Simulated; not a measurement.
# What PBE and CCSDT(Q) cost for CHBr

CHBr has 3 atoms, and is taken here with a charge of +1 and with spin multiplicity 2. A run at the CCSDT(Q)/cc-pVTZ level (87 basis functions) took 13 s, on one NVIDIA H100 GPU and 2 threads of an AMD EPYC 7R13 (Zen 3). Every run below took under a minute.

Neighbour distances: C–Br 1.85 Å, C–H 1.11 Å. Single points, run with an electronic-structure code. Settings: cc-pVTZ (87 functions); unrestricted.

| Method | Energy (hartree) | Correlation energy (hartree) | Wall time | Hardware | Notes |
| --- | --- | --- | --- | --- | --- |
| PBE | −2612.00030 | – | 2.6 s | 1 thread, AMD EPYC 7R13 (Zen 3) |  |
| r²SCAN | −2612.39248 | – | 4.1 s | 1 thread, AMD EPYC 7R13 (Zen 3) |  |
| HF | −2610.46750 | – | 4.3 s | 1 thread, AMD EPYC 7R13 (Zen 3) |  |
| B3LYP | −2612.46071 | – | 2.0 s | 1 thread, AMD EPYC 7R13 (Zen 3) |  |
| PBE0 | −2612.08129 | – | 2.2 s | 1 thread, AMD EPYC 7R13 (Zen 3) |  |
| ωB97M-V | −2612.26382 | – | 7.5 s | 1 thread, AMD EPYC 7R13 (Zen 3) |  |
| B2PLYP | −2611.97996 | – | 3.6 s | 1 thread, AMD EPYC 7R13 (Zen 3) | 15 frozen orbitals |
| RPA@PBE | −2610.93863 | −0.51217 | 4.8 s | 1 thread, AMD EPYC 7R13 (Zen 3) | 15 frozen orbitals |
| CCSD(T) | −2610.79110 | −0.32356 | 24 s | 1 thread, AMD EPYC 7R13 (Zen 3) | 15 frozen orbitals |
| CCSDT(Q) | −2610.79517 | −0.32764 | 13 s | 1 × NVIDIA H100 + 2 threads, AMD EPYC 7R13 (Zen 3) | 15 frozen orbitals |

No ratio to PBE is drawn for the higher levels, because of different hardware or searches for a lower state. CCSDT(Q) lies 4.07 millihartree below CCSD(T). The T1 diagnostic reaches 0.057, so coupled cluster is less dependable here than usual.

The CCSDT(Q) run was launched with `dft run in.yaml --threads 2 --pin off --events-out ev --progress --plain --max-ram 24576MiB --backend cuda --devices 0, --max-vram 18GiB`.

Times are wall-clock times, each measured once on a host shared with other jobs, which makes it rough. Other jobs may have used the GPU too. The program was a development build of December 2026, and later builds may differ in speed. Unless noted, its times include a search for a lower state from other starts. The results hold for the settings shown, and need not be converged.
